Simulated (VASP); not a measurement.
# The cost of calculations on Mg7CdO8

The system is a periodic cell of composition Mg7CdO8. A run at the HSE06 level (64 atoms, 1×1×1 shifted k mesh) finished in 27 min in VASP, with 1 MPI rank on an AMD EPYC (Zen 5).

Cell: 64 atoms, space group P2/m, edges of 8.584 Å, angles of 90°, 9.88 Å³ per atom. Single points with forces and stress, computed with VASP 6.6.1. Settings: plane waves to 520 eV with PAW (Cd, Mg, O); a 1×1×1 shifted k mesh; no spin polarisation; symmetry off.
- PBEsol: 13 min with 1 MPI rank on an Intel Xeon Platinum 8488C (Sapphire Rapids); gap 4.04 eV, pressure −0.1 GPa, largest force 0.139 eV/Å
- HSE06 (PRECFOCK = Fast): 27 min with 1 MPI rank on an AMD EPYC (Zen 5); gap 5.79 eV, pressure −1.2 GPa, largest force 0.102 eV/Å

No cost ratio is given, since the runs differ in hardware and settings. The gap is 1.75 eV wider with HSE06 than with PBEsol. The time of HSE06 includes a first step with PBE, which took 3.6 min.

Each step of the HSE06 run was launched with `mpirun -np 1 vasp_std > vasp.out`.

Each time is the wall time of a single run on a host shared with other jobs, which makes it rough. Gaps are read on the k mesh, which can miss the band edges. The 1×1×1 mesh is coarse, and a denser one would cost more. The results hold for the settings shown, and need not be converged.
